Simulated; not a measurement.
How long does r²SCAN take for MgCr2P2O10?

The system is a periodic cell of composition MgCr2P2O10. A run at the r²SCAN level (15 atoms, 7×7×6 k mesh) needed 3.9 min, on 1 thread of an AMD EPYC 9R14 (Zen 4). Every run below took under five minutes.

Cell: 15 atoms, edges of 5.125, 5.370 and 7.062 Å, angles of 109.4°, 108.9° and 93.6°, 11.35 Å³ per atom. Single points with forces, stress, populations and field gradients, computed with an electronic-structure code. Settings: a 7×7×6 k mesh; no spin polarisation. Each one ran with 1 thread of an AMD EPYC 9R14 (Zen 4).

Method  Basis        Gap (eV)  Pressure (GPa)  Largest force (eV/Å)  Wall time
PBE     PAW, 420 eV  none      −4.4            1.410                 2.6 min
r²SCAN  PAW, 500 eV  none      −10.7           1.598                 3.9 min

No cost ratio is given, since the runs differ in settings. The forces show that the atoms are well away from equilibrium.

The r²SCAN run was launched with:
    dft run input.yaml --threads 1 --pin off --max-ram 3072MiB --backend cpu --events-out ev --progress --plain --runs-dir out

Each time is the wall time of a single run on a host shared with other jobs, which makes it rough. The times of the program are those of a development build of December 2026. The results hold for the settings shown, and need not be converged.
